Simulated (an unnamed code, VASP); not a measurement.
Timings for InGa3P4: PBE, HSE06 and more

The system is a crystal of composition InGa3P4. A run at the HSE06 level (8 atoms, 4×4×2 k mesh) finished in 56 s in the unnamed code, on one NVIDIA H100 GPU and 2 threads of an AMD EPYC 7R13 (Zen 3).

Cell: 8 atoms, space group Cm, edges of 6.815, 6.815 and 6.826 Å, angles of 99.5°, 99.5° and 33.5°, 21.55 Å³ per atom. Single points with forces, stress and bands on a path, computed with the unnamed code. Settings: no spin polarisation.

Method  Basis        k mesh  Gap (eV)  Pressure (GPa)  Largest force (eV/Å)  Wall time  Hardware                                            Notes
PBE     PAW, 420 eV  8×8×4   1.16      2.2             0.033                 35 s       2 threads, AMD EPYC 7R13 (Zen 3)
r²SCAN  PAW, 500 eV  8×8×4   1.58      0.0             0.002                 50 s       2 threads, AMD EPYC 7R13 (Zen 3)
HSE06   PAW, 420 eV  4×4×2   2.04      0.4             0.070                 56 s       1 × NVIDIA H100 + 2 threads, AMD EPYC 7R13 (Zen 3)
PBE0    PAW, 420 eV  4×4×2   2.70      0.1             0.072                 51 s       1 × NVIDIA H100 + 2 threads, AMD EPYC 7R13 (Zen 3)  also fields on a grid

No ratio to PBE is drawn for r²SCAN, HSE06 or PBE0, since the runs differ in hardware or settings.

Starting cell: 8 atoms, space group Cm, edges of 3.932, 6.821 and 6.831 Å, angles of 99.5°, 90° and 106.8°, 21.60 Å³ per atom. Relaxation of cell and atoms, computed with VASP 6.6.1. Settings: plane waves to 550 eV with PAW (Ga_d, In_d, P); an 8×8×4 k mesh; no spin polarisation. r²SCAN result: relaxed volume 21.53 Å³/atom, gap 1.58 eV.

r²SCAN includes a first relaxation with PBE.

Each step of the r²SCAN (VASP) run was launched with:
    mpirun -np 1 vasp_std > vasp.out

Each time is the wall time of a single run on a host shared with other jobs, which makes it rough. Other jobs may have used the GPU too. The times of the unnamed code are those of a development build of December 2026. Gaps are read on the k mesh, which can miss the band edges. Results belong to these settings; their convergence is not shown here.
